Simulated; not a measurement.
# Timings for Ti8CuC8: LDA, r²SCAN and more

The system is a supercell of composition Ti8CuC8. A run at the r²SCAN level (17 atoms, 4×4×4 k mesh) finished in 10 s, on 8 threads of an Intel Xeon 6975P-C (Granite Rapids).

Cell: 17 atoms, edges of 6.127 Å, angles of 60°, 9.57 Å³ per atom. Single points with forces, computed with an electronic-structure code. Settings: a 4×4×4 k mesh; no spin polarisation. Hardware for each run: 8 threads of an Intel Xeon 6975P-C (Granite Rapids).

| Method | Basis | Gap (eV) | Largest force (eV/Å) | Wall time |
| --- | --- | --- | --- | --- |
| LDA | PAW (an earlier set), 420 eV | none | 0.134 | 6.5 s |
| PBEsol | PAW (an earlier set), 420 eV | none | 0.092 | 5.5 s |
| r²SCAN | PAW (an earlier set), 500 eV | none | 0.274 | 10 s |

No ratio to LDA is drawn for r²SCAN, since the runs differ in settings.

The r²SCAN run was launched with `dft run input.yaml --threads 8 --pin off --max-ram 19783MiB --backend cpu --events-out ev --progress --plain --runs-dir out`.

Times are wall-clock times, each measured once on a host shared with other jobs, which makes it rough. The times of the program are those of a development build of December 2026. Results belong to these settings; their convergence is not shown here.
